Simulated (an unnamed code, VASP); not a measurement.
# TbC2 at 2 levels of theory: results, times and hardware

The system is a crystal of composition TbC2. A run at the r²SCAN level (3 atoms, 12×12×12 k mesh) took 35 min in VASP, with 1 MPI rank on an AMD EPYC (Zen 4).

Starting cell: 6 atoms, space group I4/mmm, edges of 5.067 Å, angles of 106.1°, 106.1° and 116.4°, 16.51 Å³ per atom. Relaxation of cell and atoms, run with the unnamed code. Settings: plane waves to 690 eV with PAW (another set); a 4×4×4 k mesh; no spin polarisation; PBE. Result: relaxed volume 14.47 Å³/atom, no gap.

Another cell: 3 atoms, space group I4/mmm, edges of 4.048 Å, angles of 125.9°, 125.9° and 80°, 13.99 Å³ per atom. Single point with forces, stress and fields on a grid, run with VASP 6.6.1. Settings: plane waves to 800 eV with PAW (C, Tb); a 12×12×12 k mesh; no spin polarisation. r²SCAN took 35 min with 1 MPI rank on an AMD EPYC (Zen 4). Result: no gap, pressure −0.1 GPa, largest force 0.400 eV/Å.

The time of r²SCAN includes a first step with PBE, which took 14 min.

Each step of the r²SCAN run was launched with `mpirun -np 1 vasp_std > vasp.out`.

Times are wall-clock times, each measured once on a host shared with other jobs, which makes it rough. The unnamed code was a development build of December 2026. Results belong to these settings; their convergence is not shown here.
